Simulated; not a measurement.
# How long does CCSD(T) take for C3H2F?

C3H2F has 6 atoms, and is taken here as neutral and with spin multiplicity 2. A run at the CCSD(T)/def2-TZVPP level (152 basis functions) took 78 s, on 2 threads of an Arm Neoverse V2. Every run below took under five minutes.

Neighbour distances: C–F 1.29 Å, C–C 1.27 to 1.54 Å, C–H 1.09 Å. Single points, computed with an electronic-structure code. Settings: def2-TZVPP (152 functions); unrestricted. Each run used 2 threads of an Arm Neoverse V2.

| Method | Energy (hartree) | Correlation energy (hartree) | Wall time | Notes |
| --- | --- | --- | --- | --- |
| PBE-D4 | −215.01508 | – | 2.3 s |  |
| r²SCAN-D4 | −215.14250 | – | 4.6 s |  |
| B3LYP-D4 | −215.25606 | – | 2.7 s |  |
| PBE0-D4 | −215.01747 | – | 2.6 s |  |
| ωB97M-V | −215.17717 | – | 11 s |  |
| CCSD(T) | −214.83965 | −0.73995 | 78 s | 4 frozen orbitals |

No ratio to PBE-D4 is drawn for the higher levels, because of different settings or searches for a lower state.

The CCSD(T) run was launched with `dft run in.yaml --threads 2 --pin off --events-out ev --progress --plain --max-ram 4352MiB`.

Times are wall-clock times, each measured once on a shared host, where other jobs can slow it. The program was a development build of December 2026, and later builds may differ in speed. Unless noted, its times include a search for a lower state from other starts. Results belong to these settings; their convergence is not shown here.
